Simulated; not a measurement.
CaSn3S4 at 2 levels of theory: results, times and hardware

The system is a crystal of composition CaSn3S4. A run at the r²SCAN level (8 atoms, 4×4×4 k mesh) needed 8.0 s, on 2 threads of an Arm Neoverse V1. Every run below took under ten seconds.

Cell: 8 atoms, space group Pm-3m, edges of 5.788 Å, angles of 90°, 24.24 Å³ per atom. Single points with forces and stress, computed with an electronic-structure code. Settings: a 4×4×4 k mesh; no spin polarisation. Hardware for each run: 2 threads of an Arm Neoverse V1.

Method  Basis        Gap (eV)  Pressure (GPa)  Wall time  Notes
PBE     PAW, 420 eV  none      1.0             4.1 s      also bands on a path
r²SCAN  PAW, 500 eV  none      0.0             8.0 s

No cost ratio is given, since the runs differ in settings.

The r²SCAN run was launched with:
    dft run input.yaml --threads 2 --pin off --max-ram 3686MiB --backend cpu --events-out ev --progress --plain --runs-dir out

Each time is the wall time of a single run on a shared host, where other jobs can slow it. The program was a development build of December 2026, and later builds may differ in speed. The results hold for the settings shown, and need not be converged.
